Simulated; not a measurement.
# How long does CCSD(T) take for Si2H4OCl2F2?

Si2H4OCl2F2 has 11 atoms, and is taken here as neutral and with spin multiplicity 1. A run at the CCSD(T)/def2-TZVPP level (317 basis functions) finished in 8.0 s, on one NVIDIA H100 GPU and 4 threads of an AMD EPYC 7R13 (Zen 3). Every run below took under ten seconds.

Neighbour distances include: Si–Cl 2.02 to 2.51 Å, Si–F 1.57 to 1.61 Å, Si–O 1.71 to 1.73 Å, Cl–H 1.64 Å. The geometry comes from a search for a transition state. Single points, run with an electronic-structure code.

| Method | Basis | Energy (hartree) | Correlation energy (hartree) | HOMO–LUMO gap (eV) | Wall time | Hardware | Notes |
| --- | --- | --- | --- | --- | --- | --- | --- |
| LDA | def2-TZVPP (317 functions) | −1770.02809 | – | – | 7.5 s | 1 × NVIDIA H100 + 4 threads, AMD EPYC 7R13 (Zen 3) |  |
| PBE-D4 | def2-TZVPP (317 functions) | −1776.18665 | – | – | 8.5 s | 1 × NVIDIA H100 + 4 threads, AMD EPYC 7R13 (Zen 3) |  |
| B97M-V | def2-TZVPP (317 functions) | −1776.64539 | – | – | 5.5 s | 1 × NVIDIA H100 + 4 threads, AMD EPYC 7R13 (Zen 3) |  |
| r²SCAN-D4 | def2-TZVPP (317 functions) | −1776.90651 | – | – | 6.5 s | 1 × NVIDIA H100 + 4 threads, AMD EPYC 7R13 (Zen 3) |  |
| HF | STO-3G (55 functions) | −1752.75668 | – | – | 0.60 s | 4 threads, AMD EPYC 7R13 (Zen 3) |  |
| B3LYP-D4 | def2-TZVPP (317 functions) | −1777.21529 | – | – | 3.9 s | 1 × NVIDIA H100 + 4 threads, AMD EPYC 7R13 (Zen 3) |  |
| PBE0-D4 | def2-TZVPP (317 functions) | −1776.31701 | – | 7.48 | 4.4 s | 1 × NVIDIA H100 + 4 threads, AMD EPYC 7R13 (Zen 3) |  |
| ωB97M-V | def2-TZVPP (317 functions) | −1776.97515 | – | – | 8.5 s | 1 × NVIDIA H100 + 4 threads, AMD EPYC 7R13 (Zen 3) |  |
| B2PLYP | def2-TZVPP (317 functions) | −1776.47714 | – | – | 9.5 s | 1 × NVIDIA H100 + 4 threads, AMD EPYC 7R13 (Zen 3) | 23 frozen orbitals |
| MP2 | def2-QZVPP (571 functions) | −1774.92451 | −1.51089 | – | 6.0 s | 1 × NVIDIA H100 + 4 threads, AMD EPYC 7R13 (Zen 3) | 23 frozen orbitals |
| RPA@PBE | def2-TZVPP (317 functions) | −1775.44268 | −2.18790 | – | 7.5 s | 1 × NVIDIA H100 + 4 threads, AMD EPYC 7R13 (Zen 3) | 23 frozen orbitals |
| CCSD(T) | def2-TZVPP (317 functions) | −1774.83853 | −1.48304 | – | 8.0 s | 1 × NVIDIA H100 + 4 threads, AMD EPYC 7R13 (Zen 3) | 23 frozen orbitals |

No ratio to PBE-D4/def2-TZVPP is drawn for the higher levels, because of different settings or a GPU on a shared host.

The CCSD(T)/def2-TZVPP run was launched with `dft run in.yaml --threads 4 --pin off --events-out ev --progress --plain --max-ram 66560MiB --backend cuda --devices 0, --max-vram 37GiB`.

Times are wall-clock times, each measured once on a shared host, where other jobs can slow it. Other jobs may have used the GPU too. The program was a development build of December 2026, and later builds may differ in speed. Unless noted, its times include a search for a lower state from other starts. The results hold for the settings shown, and need not be converged.
